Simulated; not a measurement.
NaLa36O54 at 3 levels of theory: results, times and hardware

The system is a supercell of composition NaLa36O54. A run at the HSE06 level (91 atoms, 1×1×1 k mesh) finished in 2.1 min, on one NVIDIA H100 GPU and 4 threads of an AMD EPYC 7R13 (Zen 3), building on an earlier run. Every run below took under ten minutes.

Cell: 91 atoms, edges of 11.822, 11.822 and 12.376 Å, angles of 90°, 90° and 120°, 16.46 Å³ per atom. Single points with forces, run with an electronic-structure code. Settings: spin-polarised; total moment held.

Method  Basis                         k mesh         Gap (eV)  Largest force (eV/Å)  Net moment (μB)  Wall time  Hardware                                              Notes
PBE     PAW (an earlier set), 420 eV  2×2×2 shifted  0.35      0.082                 1.00             6.1 min    8 threads, Intel Xeon Platinum 8259CL (Cascade Lake)  started from an earlier run; also populations, field gradients and analysis of states
r²SCAN  PAW (an earlier set), 500 eV  1×1×1          0.44      0.093                 1.00             70 s       8 threads, Intel Xeon Platinum 8259CL (Cascade Lake)
HSE06   PAW (an earlier set), 420 eV  1×1×1          0.81      0.278                 1.00             2.1 min    1 × NVIDIA H100 + 4 threads, AMD EPYC 7R13 (Zen 3)    started from an earlier run; also populations, field gradients and analysis of states

No ratio to PBE is drawn for r²SCAN or HSE06, since the runs differ in hardware or settings.

The r²SCAN run was launched with:
    dft run input.yaml --threads 8 --pin off --max-ram 19783MiB --backend cpu --events-out ev --progress --plain --runs-dir out

Each time is the wall time of a single run on a shared host, where other jobs can slow it. Other jobs may have used the GPU too. The program was a development build of December 2026, and later builds may differ in speed. With spin, its times can include a search for a lower state. Gaps lie between the cell's highest filled and lowest empty level on the k mesh. Results belong to these settings; their convergence is not shown here.
